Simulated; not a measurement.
# What PBEsol and HSE06 cost for Cs4Pb4Br3Cl9

The system is a periodic cell of composition Cs4Pb4Br3Cl9. A run at the HSE06 level (40 atoms, 1×1×1 shifted k mesh) needed 59 s, on one NVIDIA H100 GPU and 2 threads of an AMD EPYC 7R13 (Zen 3). Every run below took under five minutes.

Cell: 40 atoms, space group P1, edges of 11.262 Å, angles of 90°, 35.71 Å³ per atom. Single point with forces, populations and analysis of states, run with an electronic-structure code. Settings: plane waves to 420 eV with PAW; a 1×1×1 shifted k mesh; no spin polarisation; symmetry off. HSE06 took 59 s on one NVIDIA H100 GPU and 2 threads of an AMD EPYC 7R13 (Zen 3). Result: gap 4.21 eV, largest force 0.062 eV/Å.

Starting cell: 40 atoms, space group P1, edges of 11.367 Å, angles of 90°, 36.71 Å³ per atom. Relaxation of the atoms and part of the cell, computed with an electronic-structure code. Further output: populations. Settings: plane waves to 420 eV with PAW; a 1×1×1 shifted k mesh; no spin polarisation; symmetry off. PBEsol took 93 s on one NVIDIA H100 GPU and 2 threads of an AMD EPYC 7R13 (Zen 3). Result: relaxed volume 35.71 Å³/atom, gap 3.29 eV.

The HSE06 run was launched with `dft run in.yaml --threads 2 --pin off --max-ram 30400MiB --runs-dir r --events-out ev --progress --plain --backend cuda --devices 0, --max-vram 18GiB`.

Times are wall-clock times, each measured once on a shared host, where other jobs can slow it. Other jobs may have used the GPU too. The times of the program are those of a development build of December 2026. Gaps are read on the k mesh, which can miss the band edges. The results hold for the settings shown, and need not be converged.
